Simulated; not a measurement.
# What r²SCAN and PBE0 cost for C2H7BrGeSi

C2H7BrGeSi (SMILES C=C[SiH]([GeH3])Br) has 12 atoms, and is taken here as neutral and with spin multiplicity 3, which need not be its ground state. A run at the PBE0/def2-SVPD level (199 basis functions) took 35 s, on 2 threads of an Intel Xeon at 2.5 GHz (Skylake/Cascade Lake). Every run below took under a minute.

Neighbour distances include: Si–Br 2.26 Å, Ge–Si 2.39 Å, Si–C 1.87 Å, C–C 1.35 Å. Single point, computed with an electronic-structure code. Settings: def2-SVPD (199 functions); unrestricted. PBE0 took 35 s on 2 threads of an Intel Xeon at 2.5 GHz (Skylake/Cascade Lake). Result: energy −5019.46214 hartree.

Another geometry was used too. Neighbour distances include: Si–Br 2.24 Å, Ge–Si 2.34 Å, Si–C 1.88 Å, C–C 1.32 Å. Single point, computed with an electronic-structure code. Settings: def2-SVP (145 functions); unrestricted; no search from other starts. r²SCAN-D4 took 14 s on 2 threads of an Intel Xeon at 2.5 GHz (Skylake/Cascade Lake). Result: energy −5020.13579 hartree.

The PBE0/def2-SVPD run was launched with `dft run input.yaml --threads 2 --pin off --max-ram 5220MiB --events-out events.jsonl --progress --plain --runs-dir runs`.

Times are wall-clock times, each measured once on a host shared with other jobs, which makes it rough. The program was a development build of December 2026, and later builds may differ in speed. Unless noted, its times include a search for a lower state from other starts. The results hold for the settings shown, and need not be converged.
